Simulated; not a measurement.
# C2H6ClLiSi at 2 levels of theory: results, times and hardware

C2H6ClLiSi has 11 atoms, and is taken here as neutral and with spin multiplicity 3, which need not be its ground state. A run at the PBE0/def2-TZVPD level (234 basis functions) took 25 s, on 2 threads of an Arm Neoverse V1. Every run below took under a minute.

Neighbour distances include: Si–Cl 2.32 Å, Si–C 1.79 to 1.88 Å, Li–Cl 2.25 Å, Li–Si 2.67 Å. Single point, computed with an electronic-structure code. Settings: def2-TZVPD (234 functions); unrestricted. PBE0 took 25 s on 2 threads of an Arm Neoverse V1. Result: energy −836.63329 hartree.

Another geometry was used too. Neighbour distances include: Si–Cl 2.16 Å, Si–C 1.84 to 1.89 Å, Li–Cl 2.27 Å, Li–Si 2.72 Å. Single point, computed with an electronic-structure code. Settings: def2-SVP (103 functions); unrestricted; no search from other starts. r²SCAN-D4 took 4.8 s on 2 threads of an Arm Neoverse V1. Result: energy −836.55801 hartree.

The PBE0/def2-TZVPD run was launched with `dft run input.yaml --threads 2 --pin off --max-ram 4350MiB --events-out events.jsonl --progress --plain --runs-dir runs`.

Times are wall-clock times, each measured once on a shared host, where other jobs can slow it. The program was a development build of December 2026, and later builds may differ in speed. Unless noted, its times include a search for a lower state from other starts. Results belong to these settings; their convergence is not shown here.
